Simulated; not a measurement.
# The cost of calculations on BSiH2Cl2F

BSiH2Cl2F (SMILES FB[SiH](Cl)Cl) has 7 atoms, and is taken here as neutral and with spin multiplicity 1. A run at the CCSD(T)/def2-SVP level (92 basis functions) finished in 7.8 s, on 1 thread of an Intel Xeon Platinum 8259CL (Cascade Lake). Every run below took under a minute.

Neighbour distances include: Si–Cl 2.07 to 2.08 Å, B–Si 2.03 Å, B–F 1.32 Å, Si–H 1.49 Å. Single points, run with an electronic-structure code. Each one ran with 1 thread of an Intel Xeon Platinum 8259CL (Cascade Lake).

| Method | Basis | Energy (hartree) | Correlation energy (hartree) | HOMO–LUMO gap (eV) | Dipole (D) | Wall time | Notes |
| --- | --- | --- | --- | --- | --- | --- | --- |
| PBE0 | def2-TZVPD (230 functions) | −1335.45997 | – | 5.96 | 1.72 | 17 s | also forces |
| MP2 | def2-TZVPP (216 functions) | −1334.28809 | −0.83279 | – | – | 9.3 s | 17 frozen orbitals |
| CCSD(T) | def2-SVP (92 functions) | −1333.55682 | −0.67920 | – | – | 7.8 s | 17 frozen orbitals |

No ratio to PBE0/def2-TZVPD is drawn for MP2/def2-TZVPP or CCSD(T)/def2-SVP, since the runs differ in settings.

Another geometry was used too. Neighbour distances include: Si–Cl 2.03 to 2.04 Å, B–Si 1.98 Å, B–F 1.31 Å, Si–H 1.47 Å. Single point, computed with an electronic-structure code. Settings: def2-SVP (92 functions); no search from other starts. r²SCAN-D4 took 2.2 s on 1 thread of an Intel Xeon Platinum 8259CL (Cascade Lake). Result: energy −1335.29540 hartree, HOMO–LUMO gap 4.28 eV.

The CCSD(T)/def2-SVP run was launched with `dft run input.yaml --threads 1 --pin off --max-ram 2610MiB --events-out events.jsonl --progress --plain --runs-dir runs`.

Each time is the wall time of a single run on a shared host, where other jobs can slow it. The times of the program are those of a development build of December 2026. Unless noted, its times include a search for a lower state from other starts. Results belong to these settings; their convergence is not shown here.
